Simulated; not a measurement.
# How long does r²SCAN take for CH3BMg?

CH3BMg has 6 atoms, and is taken here as neutral and with spin multiplicity 1. A run at the r²SCAN-D4/def2-SVP level (61 basis functions) took 0.99 s, on 2 threads of an Arm Neoverse V1.

Neighbour distances: B–C 1.37 Å, Mg–H 1.80 Å, C–H 1.08 to 1.18 Å, B–H 1.15 Å. Single points, computed with an electronic-structure code. Each run used 2 threads of an Arm Neoverse V1.
- r²SCAN-D4 (def2-SVP, 61 functions; no search from other starts): 0.99 s; energy −264.52292 hartree
- HF (STO-3G, 22 functions): 0.08 s; energy −260.40122 hartree

No ratio is drawn from the two times, since the runs differ in settings.

The r²SCAN-D4/def2-SVP run was launched with `dft run input.yaml --threads 2 --pin off --max-ram 4350MiB --events-out events.jsonl --progress --plain --runs-dir runs`.

Each time is the wall time of a single run on a shared host, where other jobs can slow it. The times of the program are those of a development build of December 2026. Unless noted, its times include a search for a lower state from other starts. The results hold for the settings shown, and need not be converged.
